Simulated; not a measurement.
# The cost of calculations on CuB31P32

The system is a supercell of composition CuB31P32. A run at the HSE06 level (64 atoms, 1×1×1 shifted k mesh) took 2.1 min, on 7 threads of an Arm Neoverse V2. Every run below took under five minutes.

Cell: 64 atoms, edges of 9.040 Å, angles of 90°, 11.54 Å³ per atom. Single point with forces, populations and analysis of states, computed with an electronic-structure code. Settings: plane waves to 420 eV with PAW; a 1×1×1 shifted k mesh; no spin polarisation; symmetry off. HSE06 took 2.1 min on 7 threads of an Arm Neoverse V2. Result: largest force 0.212 eV/Å.

At one k point in this cell, the results of HSE06 may be off.

Starting cell: 64 atoms, edges of 9.040 Å, angles of 90°, 11.54 Å³ per atom. Its atoms' positions may differ from those above. Relaxation of the atoms, run with an electronic-structure code. Further output: populations. Settings: plane waves to 420 eV with PAW; a 1×1×1 shifted k mesh; no spin polarisation; symmetry off. PBEsol took 43 s on 7 threads of an Arm Neoverse V2. Result: gap 0.17 eV.

The HSE06 run was launched with `dft run in.yaml --threads 7 --pin off --max-ram 13300MiB --runs-dir r --events-out ev --progress --plain`.

Times are wall-clock times, each measured once on a shared host, where other jobs can slow it. The times of the program are those of a development build of December 2026. Gaps lie between the cell's highest filled and lowest empty level on the k mesh. Results belong to these settings; their convergence is not shown here.
